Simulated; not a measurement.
# Timings for CFISi: HF and r²SCAN

CFISi (SMILES FC#[Si]I) has 4 atoms, and is taken here as neutral and with spin multiplicity 1. A run at the r²SCAN-D4/def2-SVP level (72 basis functions) needed 3.3 s, on 1 thread of an Intel Xeon at 2.5 GHz (Skylake/Cascade Lake).

Neighbour distances: Si–I 2.46 Å, Si–C 1.73 Å, C–F 1.35 Å. Single points, run with an electronic-structure code. Each run used 1 thread of an Intel Xeon at 2.5 GHz (Skylake/Cascade Lake).
- r²SCAN-D4 (def2-SVP, 72 functions; no search from other starts; core potential): 3.3 s; energy −724.82624 hartree
- HF (STO-3G, 46 functions): 1.9 s; energy −7271.54154 hartree

No ratio is drawn from the two times, since the runs differ in settings.

The r²SCAN-D4/def2-SVP run was launched with `dft run input.yaml --threads 1 --pin off --max-ram 2610MiB --events-out events.jsonl --progress --plain --runs-dir runs`.

Times are wall-clock times, each measured once on a shared host, where other jobs can slow it. The times of the program are those of a development build of December 2026. Unless noted, its times include a search for a lower state from other starts. The results hold for the settings shown, and need not be converged.
